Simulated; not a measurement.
# Timings for BeGaSiSbH4: PBE0, CCSD(T) and more

BeGaSiSbH4 has 8 atoms, and is taken here as neutral and with spin multiplicity 1. A run at the CCSD(T)/def2-SVP level (105 basis functions) took 15 s, on 2 threads of an Intel Xeon at 2.7 GHz. Every run below took under a minute.

Neighbour distances include: Be–Sb 2.40 Å, Ga–Si 2.88 Å, Be–Ga 2.62 Å, Be–Si 2.08 Å. Single points, computed with an electronic-structure code. Settings: core potential. Each run used 2 threads of an Intel Xeon at 2.7 GHz.

| Method | Basis | Energy (hartree) | Correlation energy (hartree) | HOMO–LUMO gap (eV) | Dipole (D) | Wall time | Notes |
| --- | --- | --- | --- | --- | --- | --- | --- |
| PBE0 | def2-TZVPD (211 functions) | −2471.32980 | – | 3.28 | 1.23 | 13 s | also forces |
| MP2 | def2-TZVPP (215 functions) | −2469.13122 | −0.76853 | – | – | 11 s | 18 frozen orbitals |
| CCSD(T) | def2-SVP (105 functions) | −2468.50449 | −0.52060 | – | – | 15 s | 18 frozen orbitals |

No ratio to PBE0/def2-TZVPD is drawn for MP2/def2-TZVPP or CCSD(T)/def2-SVP, since the runs differ in settings.

The CCSD(T)/def2-SVP run was launched with `dft run input.yaml --threads 2 --pin off --max-ram 4350MiB --events-out events.jsonl --progress --plain --runs-dir runs`.

Each time is the wall time of a single run on a host shared with other jobs, which makes it rough. The times of the program are those of a development build of December 2026. Unless noted, its times include a search for a lower state from other starts. Results belong to these settings; their convergence is not shown here.
